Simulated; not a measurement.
# The cost of calculations on MgSiNH5

MgSiNH5 has 8 atoms, and is taken here as neutral and with spin multiplicity 1. A run at the CCSD(T)/def2-TZVPP level (175 basis functions) took 44 s, on 2 threads of an Arm Neoverse V1.

Neighbour distances include: Si–N 1.61 Å, Mg–N 2.13 Å, Si–H 1.47 to 1.48 Å, Mg–H 1.73 to 1.76 Å. Single points, run with an electronic-structure code. Settings: def2-TZVPP (175 functions). Each one ran with 2 threads of an Arm Neoverse V1.

| Method | Energy (hartree) | Correlation energy (hartree) | HOMO–LUMO gap (eV) | Wall time | Notes |
| --- | --- | --- | --- | --- | --- |
| PBE-D4 | −546.96343 | – | – | 2.2 s |  |
| r²SCAN-D4 | −547.22343 | – | – | 4.1 s |  |
| B3LYP-D4 | −547.37264 | – | – | 2.7 s |  |
| PBE0-D4 | −547.01295 | – | 3.22 | 2.7 s |  |
| ωB97M-V | −547.24471 | – | – | 9.0 s |  |
| CCSD(T) | −546.49520 | −0.60992 | – | 44 s | 7 frozen orbitals |

On like hardware and at like settings, r²SCAN-D4 took about 1.8 times as long as PBE-D4, ωB97M-V about 4.1 times and CCSD(T) about 20 times.

The CCSD(T) run was launched with `dft run in.yaml --threads 2 --pin off --events-out ev --progress --plain --max-ram 4352MiB`.

Each time is the wall time of a single run on a host shared with other jobs, which makes it rough. The program was a development build of December 2026, and later builds may differ in speed. Unless noted, its times include a search for a lower state from other starts. The results hold for the settings shown, and need not be converged.
